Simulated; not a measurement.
# The cost of calculations on CH5FOSSi2

CH5FOSSi2 has 11 atoms, and is taken here as neutral and with spin multiplicity 1. A run at the CCSD(T)/def2-TZVPP level (289 basis functions) finished in 6.4 min, on 4 threads of an Arm Neoverse V1. Every run below took under ten minutes.

Neighbour distances include: Si–S 2.12 Å, Si–Si 2.48 Å, Si–F 1.59 Å, Si–O 1.66 to 1.68 Å. Single points, run with an electronic-structure code. Hardware for each run: 4 threads of an Arm Neoverse V1.

| Method | Basis | Energy (hartree) | Correlation energy (hartree) | HOMO–LUMO gap (eV) | Dipole (D) | Wall time | Notes |
| --- | --- | --- | --- | --- | --- | --- | --- |
| LDA | def2-TZVPP (289 functions) | −1188.45238 | – | 5.54 | – | 2.0 s |  |
| revPBE-D4 | def2-TZVPP (289 functions) | −1193.43901 | – | 5.69 | – | 3.3 s |  |
| B97M-V | def2-TZVPP (289 functions) | −1193.38198 | – | 6.21 | – | 15 s |  |
| r²SCAN-D4 | def2-TZVPP (289 functions) | −1193.51137 | – | 6.27 | 2.15 | 8.0 s | also forces |
| HSE06-D4 | def2-TZVPP (289 functions) | −1193.05706 | – | 6.96 | – | 6.0 s |  |
| LC-ωPBE | def2-TZVPP (289 functions) | −1193.26418 | – | 12.61 | – | 4.3 s |  |
| PBE0-D4 | def2-TZVPP (289 functions) | −1193.08776 | – | 7.74 | – | 5.5 s |  |
| B2PLYP | def2-TZVPP (289 functions) | −1193.18265 | – | – | – | 9.5 s | 18 frozen orbitals |
| MP2 | def2-QZVPP (531 functions) | −1192.00075 | −1.14910 | – | – | 36 s | 18 frozen orbitals |
| RPA@PBE | def2-TZVPP (289 functions) | −1192.44546 | −1.71574 | – | – | 9.0 s | 18 frozen orbitals |
| CCSD(T) | def2-TZVPP (289 functions) | −1191.95899 | −1.14756 | – | – | 6.4 min | 18 frozen orbitals |

On like hardware and at like settings, B2PLYP/def2-TZVPP took about 4.7 times as long as LDA/def2-TZVPP, RPA@PBE/def2-TZVPP about 4.5 times and CCSD(T)/def2-TZVPP about 190 times. No ratio to LDA/def2-TZVPP is drawn for r²SCAN-D4/def2-TZVPP or MP2/def2-QZVPP, since the runs differ in settings.

The CCSD(T)/def2-TZVPP run was launched with `dft run in.yaml --threads 4 --pin off --events-out ev --progress --plain --max-ram 10444MiB`.

Each time is the wall time of a single run on a shared host, where other jobs can slow it. The times of the program are those of a development build of December 2026. Unless noted, its times include a search for a lower state from other starts. Results belong to these settings; their convergence is not shown here.
